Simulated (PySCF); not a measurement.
# How long does G₀W₀@PBE0 take for AlH3Se?

The system is AlH3Se in a periodic box. A run at the G₀W₀@PBE0 level (5 atoms, 1×1×1 k mesh) needed 16 s in PySCF, on 2 threads of an Intel Xeon at 2.7 GHz, building on an earlier run.

Cell: 5 atoms, edges of 12.000 Å, angles of 90°. Single points, computed with PySCF 2.14.0. Settings: Gaussian basis def2-svp (all-electron); a 1×1×1 k mesh; no spin polarisation; integrals read from an earlier run. Hardware for each run: 2 threads of an Intel Xeon at 2.7 GHz.

| Method | Gap (eV) | Correlation energy (eV/atom) | Wall time | Notes |
| --- | --- | --- | --- | --- |
| RPA@PBE | – | −2.665 | 24 s | 14 frozen bands; time includes a second solve with a finite-size correction |
| G₀W₀@PBE0 | 9.05 | – | 16 s | 14 frozen bands |

No ratio is drawn from the two times, because of a start from an earlier run. The 9.05 eV of G₀W₀@PBE0 is a quasiparticle gap; its starting point has 5.96 eV.

The G₀W₀@PBE0 run was launched with `OMP_NUM_THREADS=2 python -u run.py > log`.

Times are wall-clock times, each measured once on a shared host, where other jobs can slow it. Gaps lie between the cell's highest filled and lowest empty level on the k mesh. Results belong to these settings; their convergence is not shown here.
